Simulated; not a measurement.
# Timings for CSi4: PBE, CCSD(T) and more

CSi4 has 5 atoms, and is taken here as neutral and with spin multiplicity 1. A run at the CCSD(T)/def2-TZVPP level (199 basis functions) needed 26 s, on 4 threads of an Arm Neoverse V1, building on an earlier run.

Neighbour distances: Si–Si 2.34 to 2.40 Å, Si–C 1.78 to 2.17 Å. Single points, computed with an electronic-structure code. Settings: no search from other starts; started from an earlier run. Hardware for each run: 4 threads of an Arm Neoverse V1.

| Method | Basis | Energy (hartree) | Correlation energy (hartree) | HOMO–LUMO gap (eV) | Dipole (D) | Wall time | Notes |
| --- | --- | --- | --- | --- | --- | --- | --- |
| PBE-D4 | def2-TZVP (179 functions) | −1195.40895 | – | 1.83 | 0.35 | 1.9 s | also forces |
| r²SCAN-D4 | def2-TZVP (179 functions) | −1195.88686 | – | 2.02 | – | 4.0 s |  |
| HF | def2-TZVP (179 functions) | −1193.49047 | – | 7.62 | – | 1.5 s |  |
| B3LYP-D4 | def2-TZVP (179 functions) | −1196.09643 | – | 2.96 | – | 2.6 s |  |
| PBE0-D4 | def2-TZVP (179 functions) | −1195.49383 | – | 3.28 | – | 2.4 s |  |
| MP2 | def2-TZVP (179 functions) | −1194.06885 | −0.57836 | – | – | 2.2 s | 21 frozen orbitals |
| RPA@PBE | def2-TZVP (179 functions) | −1194.38520 | −0.95332 | – | – | 3.4 s | 21 frozen orbitals |
| CCSD(T) | def2-TZVPP (199 functions) | −1194.13874 | −0.64802 | – | – | 26 s | 21 frozen orbitals |

No ratio to PBE-D4/def2-TZVP is drawn for the higher levels, since the runs differ in settings.

The CCSD(T)/def2-TZVPP run was launched with `dft run in.yaml --threads 4 --pin off --events-out ev --progress --plain --max-ram 4787MiB`.

Times are wall-clock times, each measured once on a shared host, where other jobs can slow it. The times of the program are those of a development build of December 2026. The results hold for the settings shown, and need not be converged.
